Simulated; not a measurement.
# C3H5Cl3N2 at 4 levels of theory: results, times and hardware

C3H5Cl3N2 (SMILES NC=C(N)C(Cl)(Cl)Cl) has 13 atoms, and is taken here as neutral and with spin multiplicity 1. A run at the CCSD(T)/def2-SVP level (149 basis functions) finished in 2.0 min, on 2 threads of an Intel Xeon at 2.5 GHz (Skylake/Cascade Lake). Every run below took under five minutes.

Neighbour distances include: C–Cl 1.79 to 1.84 Å, C–N 1.36 to 1.43 Å, C–C 1.36 to 1.49 Å, N–H 1.01 to 1.02 Å. Single points, computed with an electronic-structure code. Each run used 2 threads of an Intel Xeon at 2.5 GHz (Skylake/Cascade Lake).
- PBE0 (def2-SVPD, 221 functions; also forces): 33 s; energy −1606.13870 hartree, HOMO–LUMO gap 5.48 eV, dipole 3.60 D
- MP2 (def2-TZVPP, 351 functions; 20 frozen orbitals): 61 s; energy −1605.47837 hartree, correlation energy −1.48951 hartree
- CCSD(T) (def2-SVP, 149 functions; 20 frozen orbitals): 2.0 min; energy −1604.51124 hartree, correlation energy −1.25555 hartree

No ratio to PBE0/def2-SVPD is drawn for MP2/def2-TZVPP or CCSD(T)/def2-SVP, since the runs differ in settings.

Another geometry was used too. Neighbour distances include: C–Cl 1.76 to 1.81 Å, C–N 1.38 to 1.42 Å, C–C 1.34 to 1.48 Å, N–H 1.01 Å. Single point, computed with an electronic-structure code. Settings: def2-SVP (149 functions); no search from other starts. r²SCAN-D4 took 6.6 s on 2 threads of an Intel Xeon at 2.5 GHz (Skylake/Cascade Lake). Result: energy −1606.59604 hartree, HOMO–LUMO gap 3.92 eV.

The CCSD(T)/def2-SVP run was launched with `dft run input.yaml --threads 2 --pin off --max-ram 5220MiB --events-out events.jsonl --progress --plain --runs-dir runs`.

Each time is the wall time of a single run on a shared host, where other jobs can slow it. The times of the program are those of a development build of December 2026. Unless noted, its times include a search for a lower state from other starts. Results belong to these settings; their convergence is not shown here.
